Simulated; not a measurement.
C4H9NS: results and run times by method

C4H9NS (SMILES CCC(=S)NC) has 15 atoms, and is taken here as neutral and with spin multiplicity 1. A run at the CCSD(T)/def2-SVP level (133 basis functions) finished in 38 s, on 2 threads of an Arm Neoverse V1. Every run below took under a minute.

Neighbour distances include: C–S 1.66 Å, C–N 1.35 to 1.45 Å, C–C 1.52 to 1.53 Å, N–H 1.01 Å. Single points, run with an electronic-structure code. Each run used 2 threads of an Arm Neoverse V1.

Method   Basis                       Energy (hartree)  Correlation energy (hartree)  Wall time  Notes
MP2      def2-TZVPP (323 functions)  −609.85146        −1.06883                      17 s       10 frozen orbitals
CCSD(T)  def2-SVP (133 functions)    −609.37131        −0.95854                      38 s       10 frozen orbitals

No ratio is drawn from the two times, since the runs differ in settings.

Another geometry was used too. Neighbour distances include: C–S 1.64 Å, C–N 1.34 to 1.44 Å, C–C 1.50 to 1.52 Å, N–H 1.01 Å. Single point, computed with an electronic-structure code. Settings: def2-SVP (133 functions); no search from other starts. r²SCAN-D4 took 3.3 s on 2 threads of an Arm Neoverse V1. Result: energy −610.35544 hartree, HOMO–LUMO gap 3.56 eV.

The CCSD(T)/def2-SVP run was launched with:
    dft run input.yaml --threads 2 --pin off --max-ram 5220MiB --events-out events.jsonl --progress --plain --runs-dir runs

Each time is the wall time of a single run on a shared host, where other jobs can slow it. The program was a development build of December 2026, and later builds may differ in speed. Unless noted, its times include a search for a lower state from other starts. The results hold for the settings shown, and need not be converged.
